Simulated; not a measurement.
# Al4P: results and run times by method

Al4P has 5 atoms, and is taken here with a charge of +1 and with spin multiplicity 1. A run at the CCSD(T)/def2-TZVPP level (210 basis functions) finished in 24 s, on 4 threads of an Arm Neoverse V1, building on an earlier run.

Neighbour distances: Al–P 2.36 to 2.50 Å, Al–Al 2.57 to 2.73 Å. Single points, run with an electronic-structure code. Settings: no search from other starts. Each one ran with 4 threads of an Arm Neoverse V1.

| Method | Basis | Energy (hartree) | Correlation energy (hartree) | HOMO–LUMO gap (eV) | Wall time | Notes |
| --- | --- | --- | --- | --- | --- | --- |
| BLYP-D4 | def2-TZVP (185 functions) | −1310.93113 | – | 1.06 | 2.1 s | started from an earlier run |
| PBE-D4 | def2-TZVP (185 functions) | −1310.21078 | – | 1.04 | 1.9 s | started from an earlier run |
| r²SCAN-D4 | def2-TZVP (185 functions) | −1310.74058 | – | 1.14 | 4.8 s | started from an earlier run |
| HF | 6-31G (65 functions) | −1308.02751 | – | 5.96 | 0.35 s |  |
| B3LYP-D4 | 6-31G (65 functions) | −1310.81232 | – | 1.98 | 0.85 s |  |
| HSE06-D4 | def2-TZVP (185 functions) | −1310.27745 | – | 1.55 | 3.2 s | started from an earlier run |
| PBE0-D4 | def2-TZVP (185 functions) | −1310.30555 | – | 2.24 | 3.4 s | started from an earlier run |
| MP2 | def2-TZVP (185 functions) | −1308.59767 | −0.40438 | – | 2.4 s | 25 frozen orbitals; started from an earlier run |
| RPA@PBE | def2-TZVP (185 functions) | −1308.84803 | −0.71167 | – | 3.9 s | 25 frozen orbitals; started from an earlier run |
| CCSD(T) | def2-TZVPP (210 functions) | −1308.66507 | −0.47145 | – | 24 s | 25 frozen orbitals; started from an earlier run |

No ratio to PBE-D4/def2-TZVP is drawn for the higher levels, because of different settings or a start from an earlier run.

The CCSD(T)/def2-TZVPP run was launched with `dft run in.yaml --threads 4 --pin off --events-out ev --progress --plain --max-ram 4787MiB`.

Each time is the wall time of a single run on a shared host, where other jobs can slow it. The times of the program are those of a development build of December 2026. Results belong to these settings; their convergence is not shown here.
